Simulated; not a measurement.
The cost of calculations on C2H7ClOSSn

C2H7ClOSSn (SMILES C[O][SnH]([Cl])[S]C) has 13 atoms, and is taken here as neutral and with spin multiplicity 1. A run at the CCSD(T)/def2-TZVPP level (325 basis functions) finished in 8.0 s, on one NVIDIA H100 GPU and 2 threads of an AMD EPYC 7R13 (Zen 3). Every run below took under ten seconds.

Neighbour distances include: Sn–Cl 2.34 Å, Sn–S 2.38 Å, Sn–O 1.95 Å, C–S 1.82 Å. Single points, computed with an electronic-structure code. Settings: core potential. Hardware for each run: one NVIDIA H100 GPU and 2 threads of an AMD EPYC 7R13 (Zen 3).

Method     Basis                       Energy (hartree)  Correlation energy (hartree)  HOMO–LUMO gap (eV)  Dipole (D)  Wall time  Notes
PBE-D4     def2-TZVPP (325 functions)  −1227.95922       –                             3.81                1.56        3.5 s      also forces
r²SCAN-D4  def2-TZVPP (325 functions)  −1228.44446       –                             4.29                1.63        3.3 s      also forces
B3LYP-D4   def2-TZVPP (325 functions)  −1228.63312       –                             5.42                1.65        3.3 s      also forces
PBE0-D4    def2-TZVPP (325 functions)  −1228.04987       –                             5.96                –           3.0 s
ωB97X-V    def2-TZVPP (325 functions)  −1228.31037       –                             10.42               –           4.0 s
B2PLYP     def2-TZVPP (325 functions)  −1227.91038       –                             –                   –           3.9 s      17 frozen orbitals
MP2        def2-QZVPP (603 functions)  −1226.81994       −1.56922                      –                   –           5.5 s      17 frozen orbitals
CCSD(T)    def2-TZVPP (325 functions)  −1226.59663       −1.38023                      –                   –           8.0 s      17 frozen orbitals

No ratio to PBE-D4/def2-TZVPP is drawn for the higher levels, because of different settings or a GPU on a shared host.

The CCSD(T)/def2-TZVPP run was launched with:
    dft run in.yaml --threads 2 --pin off --events-out ev --progress --plain --max-ram 22528MiB --backend cuda --devices 0, --max-vram 18GiB

Each time is the wall time of a single run on a host shared with other jobs, which makes it rough. Other jobs may have used the GPU too. The times of the program are those of a development build of December 2026. Unless noted, its times include a search for a lower state from other starts. The results hold for the settings shown, and need not be converged.
